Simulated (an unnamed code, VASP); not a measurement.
# What r²SCAN cost for BeZrTe3

The system is a crystal of composition BeZrTe3. A relaxation of cell and atoms at the r²SCAN+rVV10 level (10 atoms, 4×4×4 k mesh) took 52 min in VASP, with 1 MPI rank on an AMD EPYC (Zen 5).

Starting cell: 10 atoms, space group Pm-3m, edges of 6.922 Å, angles of 60°, 23.45 Å³ per atom. Relaxation of cell and atoms, run with VASP 6.6.1. Settings: plane waves to 660 eV with PAW (Be, Te, Zr_sv); a 4×4×4 k mesh; no spin polarisation. r²SCAN+rVV10 took 52 min with 1 MPI rank on an AMD EPYC (Zen 5). Result: relaxed volume 24.37 Å³/atom, no gap.

The time of r²SCAN+rVV10 includes a first relaxation with PBE, which took 5.8 min.

Starting cell: 10 atoms, space group Fm-3m, edges of 7.450 Å, angles of 60°, 29.24 Å³ per atom. Relaxation of cell and atoms, run with the unnamed code. Settings: plane waves to 420 eV with PAW; a 4×4×4 k mesh; no spin polarisation; PBEsol. Result: relaxed volume 23.45 Å³/atom, no gap.

Each step of the r²SCAN+rVV10 run was launched with `mpirun -np 1 vasp_std > vasp.out`.

Each time is the wall time of a single run on a host shared with other jobs, which makes it rough. The results hold for the settings shown, and need not be converged.
